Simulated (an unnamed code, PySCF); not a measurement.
# What r²SCAN and CCSD(T) cost for C3H8BFO2

C3H8BFO2 (SMILES CCCOB(O)F) has 15 atoms, and is taken here as neutral and with spin multiplicity 1. A run at the CCSD(T)/def2-SVP level (138 basis functions) needed 32 s in the unnamed code, on 4 threads of an Arm Neoverse V1.

Neighbour distances include: C–O 1.41 Å, B–F 1.34 Å, B–O 1.35 Å, C–C 1.52 Å. Single points, run with the unnamed code. Hardware for each run: 4 threads of an Arm Neoverse V1.
- MP2 (def2-TZVPP, 329 functions; 7 frozen orbitals): 7.5 s; energy −393.79229 hartree, correlation energy −1.33608 hartree
- CCSD(T) (def2-SVP, 138 functions; 7 frozen orbitals): 32 s; energy −393.13285 hartree, correlation energy −1.14136 hartree

No cost ratio is given, since the runs differ in settings.

Another geometry was used too. Neighbour distances include: C–O 1.42 Å, B–F 1.34 Å, B–O 1.34 Å, C–C 1.52 to 1.53 Å. NMR calculation with field gradients and fields on a grid, run with PySCF 2.14.0 (with in-house routines). Settings: pcSseg-1 (159 functions); density fitting; PBE0. Result: mean C shielding 149.5 ppm, mean H shielding 29.47 ppm, HOMO–LUMO gap 9.94 eV.

Another geometry was used too. Neighbour distances include: C–O 1.42 Å, B–F 1.36 Å, B–O 1.33 to 1.34 Å, C–C 1.52 to 1.53 Å. Single point, run with the unnamed code. Settings: def2-SVP (138 functions); no search from other starts. r²SCAN-D4 took 1.8 s on 4 threads of an Arm Neoverse V1. Result: energy −393.94006 hartree.

The CCSD(T)/def2-SVP run was launched with `dft run input.yaml --threads 4 --pin off --max-ram 7830MiB --events-out events.jsonl --progress --plain --runs-dir runs`.

Times are wall-clock times, each measured once on a host shared with other jobs, which makes it rough. The unnamed code was a development build of December 2026, and later builds may differ in speed. Unless noted, its times include a search for a lower state from other starts. The results hold for the settings shown, and need not be converged.
